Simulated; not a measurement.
# Cs2RbScBr6 at 3 levels of theory: results, times and hardware

The system is a crystal of composition Cs2RbScBr6. A run at the r²SCAN level (10 atoms, 4×4×4 k mesh) finished in 74 s, on 2 threads of an Arm Neoverse N1.

Cell: 10 atoms, space group Fm-3m, edges of 8.412 Å, angles of 60°, 42.09 Å³ per atom. Single points with forces and stress, run with an electronic-structure code. Settings: a 4×4×4 k mesh; no spin polarisation.
- LDA (plane waves to 420 eV with PAW; also Bader charges and fields on a grid): 53 s on 2 threads of an Arm Neoverse N1; gap 3.14 eV, pressure −2.3 GPa, largest force 0.237 eV/Å
- PBE (plane waves to 420 eV with PAW): 11 s on 1 thread of an Arm Neoverse V2; gap 3.28 eV, pressure −0.1 GPa, largest force 0.016 eV/Å
- r²SCAN (plane waves to 500 eV with PAW; also Bader charges and fields on a grid): 74 s on 2 threads of an Arm Neoverse N1; gap 3.70 eV, pressure −0.6 GPa, largest force 0.041 eV/Å

No ratio to PBE is drawn for r²SCAN, since the runs differ in hardware and settings.

The r²SCAN run was launched with `dft run input.yaml --threads 2 --pin off --max-ram 4096MiB --backend cpu --events-out ev --progress --plain --runs-dir out`.

Each time is the wall time of a single run on a shared host, where other jobs can slow it. The program was a development build of December 2026, and later builds may differ in speed. Gaps are read on the k mesh, which can miss the band edges. The results hold for the settings shown, and need not be converged.
